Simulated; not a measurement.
# CH5BLiS: results and run times by method

CH5BLiS has 9 atoms, and is taken here with a charge of +1 and with spin multiplicity 1. A run at the r²SCAN-D4/def2-SVP level (80 basis functions) finished in 1.9 s, on 1 thread of an Intel Xeon Platinum 8259CL (Cascade Lake).

Neighbour distances include: C–S 1.83 Å, B–S 1.92 Å, B–C 1.59 Å, Li–B 2.21 Å. Single points, run with an electronic-structure code. Each one ran with 1 thread of an Intel Xeon Platinum 8259CL (Cascade Lake).

| Method | Basis | Energy (hartree) | Wall time | Notes |
| --- | --- | --- | --- | --- |
| r²SCAN-D4 | def2-SVP (80 functions) | −471.20686 | 1.9 s | no search from other starts |
| HF | STO-3G (29 functions) | −465.04282 | 0.20 s |  |

No ratio is drawn from the two times, since the runs differ in settings.

The r²SCAN-D4/def2-SVP run was launched with `dft run input.yaml --threads 1 --pin off --max-ram 2610MiB --events-out events.jsonl --progress --plain --runs-dir runs`.

Times are wall-clock times, each measured once on a shared host, where other jobs can slow it. The times of the program are those of a development build of December 2026. Unless noted, its times include a search for a lower state from other starts. Results belong to these settings; their convergence is not shown here.
